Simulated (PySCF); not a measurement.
The cost of calculations on C6H9NO

C6H9NO (SMILES C=CC=CCNC=O) has 17 atoms, and is taken here as neutral and with spin multiplicity 1. An NMR calculation at the PBE0/pcSseg-1 level (181 basis functions) needed 36 s in PySCF, on 1 thread of an Arm Neoverse V1. Every run below took under a minute.

Neighbour distances include: C–O 1.20 Å, C–N 1.34 to 1.45 Å, C–C 1.33 to 1.50 Å, N–H 1.01 Å. NMR calculations, run with PySCF 2.14.0 (with in-house routines). Settings: density fitting. Each one ran with 1 thread of an Arm Neoverse V1.

Method     Basis                     Mean C shielding (ppm)  Mean H shielding (ppm)  HOMO–LUMO gap (eV)  Wall time  Notes
BHandHLYP  pcseg-1 (157 functions)   73.6                    26.41                   7.77                20 s
PBE0       pcSseg-1 (181 functions)  64.0                    25.98                   5.80                36 s       also field gradients

No ratio is drawn from the two times, since the runs differ in settings.

Times are wall-clock times, each measured once on a host shared with other jobs, which makes it rough. The results hold for the settings shown, and need not be converged.
